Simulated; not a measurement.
# What r²SCAN and CCSD(T) cost for C5H6F2

C5H6F2 (SMILES C=C(F)C=C(C)F) has 13 atoms, and is taken here as neutral and with spin multiplicity 1. A run at the CCSD(T)/def2-SVP level (128 basis functions) took 13 s, on 2 threads of an Intel Xeon 6975P-C (Granite Rapids). Every run below took under a minute.

Neighbour distances: C–F 1.34 Å, C–C 1.34 to 1.49 Å, C–H 1.09 to 1.10 Å. Single points, computed with an electronic-structure code. Each run used 2 threads of an Intel Xeon 6975P-C (Granite Rapids).
- MP2 (def2-TZVPP, 301 functions; 7 frozen orbitals): 6.9 s; energy −393.12696 hartree, correlation energy −1.30077 hartree
- CCSD(T) (def2-SVP, 128 functions; 7 frozen orbitals): 13 s; energy −392.47673 hartree, correlation energy −1.11508 hartree

No cost ratio is given, since the runs differ in settings.

Another geometry was used too. Neighbour distances: C–F 1.34 to 1.35 Å, C–C 1.33 to 1.49 Å, C–H 1.07 to 1.09 Å. Single point, run with an electronic-structure code. Settings: def2-SVP (128 functions); no search from other starts. r²SCAN-D4 took 1.3 s on 2 threads of an Intel Xeon 6975P-C (Granite Rapids). Result: energy −393.28735 hartree.

The CCSD(T)/def2-SVP run was launched with `dft run input.yaml --threads 2 --pin off --max-ram 4350MiB --events-out events.jsonl --progress --plain --runs-dir runs`.

Each time is the wall time of a single run on a shared host, where other jobs can slow it. The times of the program are those of a development build of December 2026. Unless noted, its times include a search for a lower state from other starts. Results belong to these settings; their convergence is not shown here.
